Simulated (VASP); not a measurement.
# What PBE and HSE06 cost for Co2Al

The system is a crystal of composition Co2Al. A run at the HSE06 level (6 atoms, 3×3×3 k mesh) needed 35 min in VASP, with 1 MPI rank on an Intel Xeon Platinum 8488C (Sapphire Rapids).

Cell: 6 atoms, space group Fd-3m, edges of 4.616 Å, angles of 60°, 11.59 Å³ per atom. Single points, run with VASP 6.6.1. Settings: no spin polarisation.

| Method | Basis | k mesh | Gap (eV) | Pressure (GPa) | Wall time | Hardware | Notes |
| --- | --- | --- | --- | --- | --- | --- | --- |
| PBE | PAW (Al, Co), 520 eV | 5×5×5 | none | 3.3 | 40 s | 1 MPI rank, AMD EPYC 7R43 (Zen 3) |  |
| revPBE | PAW (Al, Co), 600 eV | 5×5×5 | none | 6.8 | 2.9 min | 1 MPI rank, Intel Xeon | symmetry off; also fields on a grid |
| HSE06 | PAW (Al, Co), 520 eV | 3×3×3 | – | −4.7 | 35 min | 1 MPI rank, Intel Xeon Platinum 8488C (Sapphire Rapids) |  |

No ratio to PBE is drawn for HSE06, since the runs differ in hardware and settings. The time of HSE06 includes a first step with PBE, which took 8.9 s.

Each step of the HSE06 run was launched with `mpirun -np 1 vasp_std > vasp.out`.

Each time is the wall time of a single run on a shared host, where other jobs can slow it. Results belong to these settings; their convergence is not shown here.
